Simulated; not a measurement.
# What HF and r²SCAN cost for CH5AlSe

CH5AlSe (SMILES [CH2]1[AlH2-][SeH+]1) has 8 atoms, and is taken here as neutral and with spin multiplicity 1. A run at the r²SCAN-D4/def2-SVP level (89 basis functions) needed 4.2 s, on 2 threads of an AMD EPYC (Zen 3).

Neighbour distances include: Al–Se 2.57 Å, C–Se 2.02 Å, Al–C 2.00 Å, Se–H 1.46 Å. Single points, computed with an electronic-structure code. Each one ran with 2 threads of an AMD EPYC (Zen 3).

| Method | Basis | Energy (hartree) | Wall time | Notes |
| --- | --- | --- | --- | --- |
| r²SCAN-D4 | def2-SVP (89 functions) | −2684.61761 | 4.2 s | no search from other starts |
| HF | STO-3G (37 functions) | −2652.86746 | 0.82 s |  |

No cost ratio is given, since the runs differ in settings.

The r²SCAN-D4/def2-SVP run was launched with `dft run input.yaml --threads 2 --pin off --max-ram 4350MiB --events-out events.jsonl --progress --plain --runs-dir runs`.

Each time is the wall time of a single run on a host shared with other jobs, which makes it rough. The program was a development build of December 2026, and later builds may differ in speed. Unless noted, its times include a search for a lower state from other starts. Results belong to these settings; their convergence is not shown here.
